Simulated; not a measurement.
Y4: results and run times by method

Y4 has 4 atoms, and is taken here as neutral and with spin multiplicity 3, which need not be its ground state. A run at the RPA@PBE/def2-TZVP level (160 basis functions) finished in 8.0 s, on 4 threads of an Intel Xeon Platinum 8488C (Sapphire Rapids), building on an earlier run. Every run below took under a minute.

Neighbour distances: Y–Y 3.19 to 3.33 Å. Single points, computed with an electronic-structure code. Settings: def2-TZVP (160 functions); unrestricted; no search from other starts; core potential; started from an earlier run. Each run used 4 threads of an Intel Xeon Platinum 8488C (Sapphire Rapids).

Method        Energy (hartree)  Correlation energy (hartree)  Wall time  Notes
BLYP-D4       −152.99224        –                             11 s
PBE-D4        −153.15677        –                             4.7 s
B97M-V        −153.16411        –                             23 s
r²SCAN-D4     −153.16594        –                             19 s
HF            −151.36534        –                             4.4 s
B3LYP-D4      −153.15188        –                             13 s
CAM-B3LYP-D4  −152.90201        –                             15 s
PBE0-D4       −153.06853        –                             12 s
RPA@PBE       −152.75993        −1.52216                      8.0 s      no frozen orbitals

No ratio to PBE-D4 is drawn for the higher levels, because of a start from an earlier run. ⟨S²⟩ of the unrestricted determinant reaches 4.73, against 2.00 for a pure spin state.

The RPA@PBE run was launched with:
    dft run in.yaml --threads 4 --pin off --events-out ev --progress --plain --max-ram 3916MiB

Times are wall-clock times, each measured once on a host shared with other jobs, which makes it rough. The times of the program are those of a development build of December 2026. Results belong to these settings; their convergence is not shown here.
